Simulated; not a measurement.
# Timings for TaS: PBE, CCSDT(Q) and more

TaS has 2 atoms, and is taken here with a charge of +1 and with spin multiplicity 1. A run at the CCSDT(Q)/def2-TZVPP level (98 basis functions) finished in 54 s, on one NVIDIA H100 GPU and 2 threads of an AMD EPYC 7R13 (Zen 3). Every run below took under five minutes.

Neighbour distances: Ta–S 2.11 Å. Single points, computed with an electronic-structure code. Settings: def2-TZVPP (98 functions); core potential.

| Method | Energy (hartree) | Correlation energy (hartree) | Wall time | Hardware | Notes |
| --- | --- | --- | --- | --- | --- |
| PBE | −454.74630 | – | 22 s | 1 thread, AMD EPYC 7R13 (Zen 3) | unrestricted |
| B97M-V | −454.77242 | – | 86 s | 1 thread, AMD EPYC 7R13 (Zen 3) | unrestricted |
| r²SCAN | −454.88295 | – | 38 s | 1 thread, AMD EPYC 7R13 (Zen 3) | unrestricted; also forces |
| HF | −453.64129 | – | 17 s | 1 thread, AMD EPYC 7R13 (Zen 3) | unrestricted |
| B3LYP | −454.91600 | – | 6.5 s | 1 thread, AMD EPYC 7R13 (Zen 3) | unrestricted |
| PBE0 | −454.72694 | – | 7.5 s | 1 thread, AMD EPYC 7R13 (Zen 3) | unrestricted; also forces |
| ωB97M-V | −454.76580 | – | 27 s | 1 thread, AMD EPYC 7R13 (Zen 3) | unrestricted; also forces |
| B2PLYP | −454.57947 | – | 16 s | 1 thread, AMD EPYC 7R13 (Zen 3) | 9 frozen orbitals; unrestricted |
| RPA@PBE | −454.08030 | −0.47313 | 25 s | 1 thread, AMD EPYC 7R13 (Zen 3) | 9 frozen orbitals; unrestricted |
| CCSD(T) | −453.94350 | −0.34476 | 16 s | 1 thread, AMD EPYC 7R13 (Zen 3) | 9 frozen orbitals; also forces |
| CCSDT(Q) | −453.94691 | −0.34817 | 54 s | 1 × NVIDIA H100 + 2 threads, AMD EPYC 7R13 (Zen 3) | 9 frozen orbitals |

No ratio to PBE is drawn for the higher levels, because of different hardware or settings or searches for a lower state. ⟨S²⟩ of the unrestricted determinant reaches 1.04, against 0.00 for a pure spin state. CCSDT(Q) lies 3.41 millihartree below CCSD(T).

The CCSDT(Q) run was launched with `dft run in.yaml --threads 2 --pin off --events-out ev --progress --plain --max-ram 24576MiB --backend cuda --devices 0, --max-vram 18GiB`.

Times are wall-clock times, each measured once on a host shared with other jobs, which makes it rough. Other jobs may have used the GPU too. The times of the program are those of a development build of December 2026. Unless noted, its times include a search for a lower state from other starts. The results hold for the settings shown, and need not be converged.
